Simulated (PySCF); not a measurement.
# C5H10GeOSi: results and run times by method

C5H10GeOSi (SMILES [SiH3][CH]([GeH3])c1ccco1) has 18 atoms, and is taken here as neutral and with spin multiplicity 1. An NMR calculation at the PBE0/pcSseg-1 level (217 basis functions) took 87 s in PySCF, on 1 thread of an AMD EPYC. Every run below took under five minutes.

Neighbour distances include: Ge–C 1.98 Å, Si–C 1.90 Å, C–O 1.35 to 1.36 Å, C–C 1.36 to 1.49 Å. TDDFT calculation with polarisability, run with PySCF 2.14.0 (with in-house routines). Settings: def2-SVPD (265 functions); density fitting; continuum solvent, acetonitrile. CAM-B3LYP (6 singlets) took 2.8 min on 1 thread of an AMD EPYC. Result: lowest singlet excitation 5.70 eV, HOMO–LUMO gap 8.50 eV.

The geometry is the same as above. NMR calculation, computed with PySCF 2.14.0 (with in-house routines). Settings: pcSseg-1 (217 functions); density fitting; continuum solvent, tetrahydrofuran. PBE0 took 87 s on 1 thread of an AMD EPYC. Result: mean C shielding 77.0 ppm, mean H shielding 26.53 ppm, HOMO–LUMO gap 6.44 eV.

Each time is the wall time of a single run on a host shared with other jobs, which makes it rough. Results belong to these settings; their convergence is not shown here.
